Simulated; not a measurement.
# H2O2 at 11 levels of theory: results, times and hardware

H2O2 has 4 atoms, and is taken here with a charge of −1 and with spin multiplicity 2. A run at the CCSD(T)/def2-TZVPP level (90 basis functions) took 5.7 s, on 1 thread of an Arm Neoverse V1.

Neighbour distances: O–O 1.43 Å, O–H 1.07 Å. Single points, computed with an electronic-structure code. Settings: def2-TZVPP (90 functions); unrestricted. Hardware for each run: 1 thread of an Arm Neoverse V1.

| Method | Energy (hartree) | Correlation energy (hartree) | Wall time | Notes |
| --- | --- | --- | --- | --- |
| PBE | −151.39408 | – | 2.6 s |  |
| SVWN5 | −150.47370 | – | 1.4 s |  |
| r²SCAN | −151.46807 | – | 5.4 s |  |
| HF | −150.72918 | – | 0.62 s |  |
| B3LYP | −151.54471 | – | 1.4 s |  |
| PBE0-D4 | −151.37915 | – | 1.5 s |  |
| ωB97M-V | −151.48442 | – | 5.4 s |  |
| B2PLYP | −151.43724 | – | 2.3 s | 2 frozen orbitals |
| MP2 | −151.25116 | −0.52198 | 0.92 s | 2 frozen orbitals |
| RPA@PBE | −151.49792 | −0.79380 | 4.2 s | 2 frozen orbitals |
| CCSD(T) | −151.27555 | −0.54637 | 5.7 s | 2 frozen orbitals |

No ratio to PBE is drawn for the higher levels, because of different settings or searches for a lower state. MP2 gives 96 % of the correlation energy of CCSD(T).

The CCSD(T) run was launched with `dft run run.yaml --threads 1 --pin off --max-ram 3480MiB --events-out events.jsonl --progress --plain --runs-dir runs`.

Each time is the wall time of a single run on a host shared with other jobs, which makes it rough. The program was a development build of December 2026, and later builds may differ in speed. Unless noted, its times include a search for a lower state from other starts. The results hold for the settings shown, and need not be converged.
